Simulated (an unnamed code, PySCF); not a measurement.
# C4H11PSSi: results and run times by method

C4H11PSSi (SMILES [SiH3]P1CCSCC1) has 18 atoms, and is taken here as neutral and with spin multiplicity 1.

Neighbour distances include: Si–P 2.24 Å, C–S 1.83 Å, C–P 1.87 Å, C–C 1.52 Å. Single points, computed with the unnamed code. Hardware for each run: 4 threads of an Arm Neoverse N1.

| Method | Basis | Energy (hartree) | Wall time | Notes |
| --- | --- | --- | --- | --- |
| r²SCAN-D4 | def2-SVP (165 functions) | −1187.46559 | 5.1 s | no search from other starts |
| HF | STO-3G (58 functions) | −1171.77273 | 0.42 s |  |

No ratio is drawn from the two times, since the runs differ in settings.

Another geometry was used too. Neighbour distances include: Si–P 2.24 Å, C–S 1.82 Å, C–P 1.87 Å, C–C 1.52 Å. NMR calculation with field gradients, computed with PySCF 2.14.0 (with in-house routines). Settings: pcSseg-1 (195 functions); density fitting; PBE0. Result: mean C shielding 154.5 ppm, mean H shielding 28.93 ppm, HOMO–LUMO gap 6.76 eV.

The r²SCAN-D4/def2-SVP run was launched with `dft run input.yaml --threads 4 --pin off --max-ram 7830MiB --events-out events.jsonl --progress --plain --runs-dir runs`.

Each time is the wall time of a single run on a host shared with other jobs, which makes it rough. The times of the unnamed code are those of a development build of December 2026. Unless noted, its times include a search for a lower state from other starts. The results hold for the settings shown, and need not be converged.
